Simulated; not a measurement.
GaBGeHF: results and run times by method

GaBGeHF (SMILES [F][Ga]1[BH][Ge]1) has 5 atoms, and is taken here as neutral and with spin multiplicity 1. A run at the CCSD(T)/def2-TZVP level (164 basis functions) finished in 81 s, on 2 threads of an Intel Xeon Platinum 8259CL (Cascade Lake).

Neighbour distances include: Ga–Ge 2.51 Å, Ga–F 1.80 Å, B–Ge 1.89 Å, Ga–B 2.24 Å. Single points, run with an electronic-structure code. Hardware for each run: 2 threads of an Intel Xeon Platinum 8259CL (Cascade Lake).

Method     Basis                    Energy (hartree)  HOMO–LUMO gap (eV)  Wall time  Notes
r²SCAN-D4  def2-SVP (97 functions)  −4126.45640       1.50                1.7 s      no search from other starts
HF         STO-3G (47 functions)    −4075.49702       –                   0.70 s

No cost ratio is given, since the runs differ in settings.

Another geometry was used too. Neighbour distances include: Ga–Ge 2.32 Å, Ga–F 1.74 Å, B–Ge 1.92 Å, Ga–B 2.21 Å. Single point, computed with an electronic-structure code. Settings: def2-TZVP (164 functions). CCSD(T) (20 frozen orbitals) took 81 s on 2 threads of an Intel Xeon Platinum 8259CL (Cascade Lake). Result: energy −4124.19226 hartree, correlation energy −0.84438 hartree.

The CCSD(T)/def2-TZVP run was launched with:
    dft run input.yaml --threads 2 --pin off --max-ram 4350MiB --events-out events.jsonl --progress --plain --runs-dir runs

Each time is the wall time of a single run on a shared host, where other jobs can slow it. The times of the program are those of a development build of December 2026. Unless noted, its times include a search for a lower state from other starts. Results belong to these settings; their convergence is not shown here.
